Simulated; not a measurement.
# C21H21BrS: results and run times by method

C21H21BrS has 44 atoms, and is taken here with a charge of +1 and with spin multiplicity 2. A run at the PBE0-D4/def2-TZVP level (862 basis functions) took 20 s, on one NVIDIA H100 GPU and 2 threads of an AMD EPYC 7R13 (Zen 3). Every run below took under a minute.

Neighbour distances: C–S 1.80 to 1.86 Å, C–C 1.40 to 1.51 Å, C–H 1.10 to 1.11 Å. No bond of normal length joins C21H21S and Br, which come within 2.43 Å. Single points, run with an electronic-structure code. Settings: def2-TZVP (862 functions); unrestricted; no search from other starts; density fitting. Each run used one NVIDIA H100 GPU and 2 threads of an AMD EPYC 7R13 (Zen 3).
- PBE-D4 (started from an earlier run): 11 s; energy −3783.68428 hartree
- B97M-V (started from an earlier run): 26 s; energy −3784.73720 hartree
- PBE0-D4: 20 s; energy −3783.87236 hartree

No ratio to PBE-D4 is drawn for B97M-V or PBE0-D4, because of different settings or a start from an earlier run.

The PBE0-D4 run was launched with `dft run in.yaml --threads 2 --pin off --events-out ev --progress --plain --max-ram 32768MiB --backend cuda --devices 0, --max-vram 18GiB`.

Times are wall-clock times, each measured once on a host shared with other jobs, which makes it rough. Other jobs may have used the GPU too. The times of the program are those of a development build of December 2026. The results hold for the settings shown, and need not be converged.
